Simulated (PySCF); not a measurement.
# C4H18N6Si4: results and run times by method

C4H18N6Si4 has 32 atoms, and is taken here as neutral and with spin multiplicity 1. An NMR calculation at the PBE0/pcSseg-1 level (356 basis functions) needed 2.2 min in PySCF, on 2 threads of an Intel Xeon 6975P-C (Granite Rapids).

Neighbour distances: Si–N 1.75 to 1.77 Å, Si–C 1.86 Å, N–H 1.02 Å, C–H 1.10 Å. NMR calculations, run with PySCF 2.14.0 (with in-house routines). Settings: pcSseg-1 (356 functions); density fitting. Hardware for each run: 2 threads of an Intel Xeon 6975P-C (Granite Rapids).
- PBE0 (also field gradients and fields on a grid): 2.2 min; mean C shielding 183.7 ppm, mean H shielding 31.14 ppm, HOMO–LUMO gap 7.32 eV
- ωB97X-D: 2.3 min; mean C shielding 184.0 ppm, mean H shielding 31.27 ppm, HOMO–LUMO gap 11.01 eV

No ratio is drawn from the two times, since the runs differ in settings.

Times are wall-clock times, each measured once on a shared host, where other jobs can slow it. Results belong to these settings; their convergence is not shown here.
